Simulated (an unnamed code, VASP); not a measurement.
CaWO4 at 2 levels of theory: results, times and hardware

The system is a periodic cell of composition CaWO4. A relaxation of the atoms at the r²SCAN level (24 atoms, 2×2×2 shifted k mesh) finished in 30 s in the unnamed code, on 8 threads of an Arm Neoverse V2.

Starting cell: 24 atoms, space group P1, edges of 6.775, 6.775 and 7.415 Å, angles of 90°, 90° and 113.7°, 12.99 Å³ per atom. Relaxation of the atoms, run with the unnamed code. Settings: plane waves to 500 eV with PAW; a 2×2×2 shifted k mesh; no spin polarisation. r²SCAN took 30 s on 8 threads of an Arm Neoverse V2. Result: gap 4.79 eV.

Another cell: 24 atoms, space group I4_1/a, edges of 6.874, 6.874 and 7.501 Å, angles of 90°, 90° and 113.9°, 13.50 Å³ per atom. Single point with forces and stress, computed with VASP 6.6.1. Settings: plane waves to 600 eV with PAW (Ca_sv, O, W_sv); a 2×2×2 shifted k mesh; no spin polarisation; PBE with 1 MPI rank on an Intel Xeon Platinum 8488C (Sapphire Rapids). Result: gap 4.30 eV, pressure 1.7 GPa, largest force 0.362 eV/Å.

The r²SCAN run was launched with:
    dft run input.yaml --threads 8 --pin off --max-ram 16384MiB --backend cpu --events-out ev --progress --plain --runs-dir out

Times are wall-clock times, each measured once on a host shared with other jobs, which makes it rough. The unnamed code was a development build of December 2026, and later builds may differ in speed. Gaps are read on the k mesh, which can miss the band edges. The results hold for the settings shown, and need not be converged.
